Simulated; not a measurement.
# How long does CCSD(T) take for AlBNH7Cl2?

AlBNH7Cl2 has 12 atoms, and is taken here as neutral and with spin multiplicity 1. A run at the CCSD(T)/def2-SVP level (117 basis functions) needed 19 s, on 1 thread of an Intel Xeon at 2.7 GHz. Every run below took under a minute.

Neighbour distances include: Al–Cl 2.06 Å, B–N 1.60 Å, Al–H 1.53 to 1.85 Å, N–H 1.02 Å. Single points, run with an electronic-structure code. Settings: def2-SVP (117 functions). Each run used 1 thread of an Intel Xeon at 2.7 GHz.

| Method | Energy (hartree) | Correlation energy (hartree) | Wall time | Notes |
| --- | --- | --- | --- | --- |
| PBE-D4 | −1245.73815 | – | 3.3 s |  |
| revPBE-D3(BJ)-ATM | −1246.14090 | – | 3.3 s |  |
| B97M-V | −1246.08231 | – | 12 s |  |
| B3LYP-D3(BJ) | −1246.45303 | – | 5.7 s |  |
| LC-ωPBE | −1245.99641 | – | 4.2 s |  |
| r²SCAN50 | −1246.22052 | – | 7.5 s |  |
| RPA@PBE | −1244.89394 | −1.07168 | 5.4 s | 17 frozen orbitals |
| CCSD(T) | −1244.57497 | −0.71174 | 19 s | 17 frozen orbitals |

At the same numerical settings on the same kind of machine, B97M-V took about 3.5 times as long as PBE-D4, B3LYP-D3(BJ) about 1.7 times and RPA@PBE about 1.6 times. No ratio to PBE-D4 is drawn for CCSD(T), since the runs differ in settings.

The CCSD(T) run was launched with `dft run run.yaml --threads 1 --pin off --max-ram 2610MiB --events-out events.jsonl --progress --plain --runs-dir runs`.

Times are wall-clock times, each measured once on a shared host, where other jobs can slow it. The times of the program are those of a development build of December 2026. Unless noted, its times include a search for a lower state from other starts. Results belong to these settings; their convergence is not shown here.
